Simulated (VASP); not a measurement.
# The cost of calculations on RaS

The system is a crystal of composition RaS. A run at the HSE06 level (2 atoms, 4×4×4 k mesh) needed 3.9 min in VASP, with 1 MPI rank on an AMD EPYC (Zen 5).

Cell: 2 atoms, space group Pm-3m, edges of 3.946 Å, angles of 90°, 30.72 Å³ per atom. Single points, computed with VASP 6.6.1. Settings: no spin polarisation. Each one ran with 1 MPI rank on an AMD EPYC (Zen 5).
- PBE (plane waves to 500 eV with PAW (Ra_sv, S); 6×6×6 mesh; also fields on a grid): 17 s; gap 1.93 eV, pressure 0.0 GPa
- r²SCAN (plane waves to 550 eV with PAW (Ra_sv, S); 6×6×6 mesh; also fields on a grid): 48 s; gap 2.33 eV, pressure −0.2 GPa
- HSE06 (plane waves to 400 eV with PAW (Ra_sv, S); 4×4×4 mesh): 3.9 min; gap 2.83 eV, pressure −0.9 GPa

No ratio to PBE is drawn for r²SCAN or HSE06, since the runs differ in settings. The times of r²SCAN and HSE06 include a first step with PBE, which took 11 s and 7.4 s.

Each step of the HSE06 run was launched with `mpirun -np 1 vasp_std > vasp.out`.

Times are wall-clock times, each measured once on a host shared with other jobs, which makes it rough. Gaps are read on the k mesh, which can miss the band edges. Results belong to these settings; their convergence is not shown here.
